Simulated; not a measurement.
# C5H4N2O2: results and run times by method

C5H4N2O2 (SMILES N=Cc1cocnc1=O) has 13 atoms, and is taken here as neutral and with spin multiplicity 1. A run at the r²SCAN-D4/def2-SVP level (146 basis functions) finished in 2.1 s, on 4 threads of an Arm Neoverse V1. Every run below took under ten seconds.

Neighbour distances include: C–O 1.20 to 1.35 Å, C–N 1.25 to 1.41 Å, C–C 1.35 to 1.48 Å, N–H 1.02 Å. Single points, run with an electronic-structure code. Each run used 4 threads of an Arm Neoverse V1.
- r²SCAN-D4 (def2-SVP, 146 functions; no search from other starts): 2.1 s; energy −452.27087 hartree
- HF (STO-3G, 49 functions): 0.22 s; energy −444.41594 hartree

No cost ratio is given, since the runs differ in settings.

The r²SCAN-D4/def2-SVP run was launched with `dft run input.yaml --threads 4 --pin off --max-ram 7830MiB --events-out events.jsonl --progress --plain --runs-dir runs`.

Times are wall-clock times, each measured once on a shared host, where other jobs can slow it. The program was a development build of December 2026, and later builds may differ in speed. Unless noted, its times include a search for a lower state from other starts. Results belong to these settings; their convergence is not shown here.
